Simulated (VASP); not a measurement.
# The cost of calculations on WSb

The system is a crystal of composition WSb. A run at the r²SCAN level (4 atoms, 10×10×6 k mesh) finished in 9.9 min in VASP, with 1 MPI rank on an Intel Xeon Platinum 8259CL (Cascade Lake).

Cell: 4 atoms, space group P6_3/mmc, edges of 4.400, 4.400 and 5.210 Å, angles of 90°, 90° and 120°, 21.84 Å³ per atom. Single points with forces and stress, run with VASP 6.6.1. Settings: plane waves to 520 eV with PAW (Sb, W_sv); a 10×10×6 k mesh; no spin polarisation. Each one ran with 1 MPI rank on an Intel Xeon Platinum 8259CL (Cascade Lake).

| Method | Gap (eV) | Pressure (GPa) | Wall time |
| --- | --- | --- | --- |
| PBE | none | 0.1 | 3.9 min |
| PBEsol | none | −4.8 | 3.5 min |
| r²SCAN | none | −2.2 | 9.9 min |

On like hardware and at like settings, r²SCAN took about 2.5 times as long as PBE. The time of r²SCAN includes a first step with PBE, which took 2.2 min.

Each step of the r²SCAN run was launched with `mpirun -np 1 vasp_std > vasp.out`.

Each time is the wall time of a single run on a shared host, where other jobs can slow it. The results hold for the settings shown, and need not be converged.
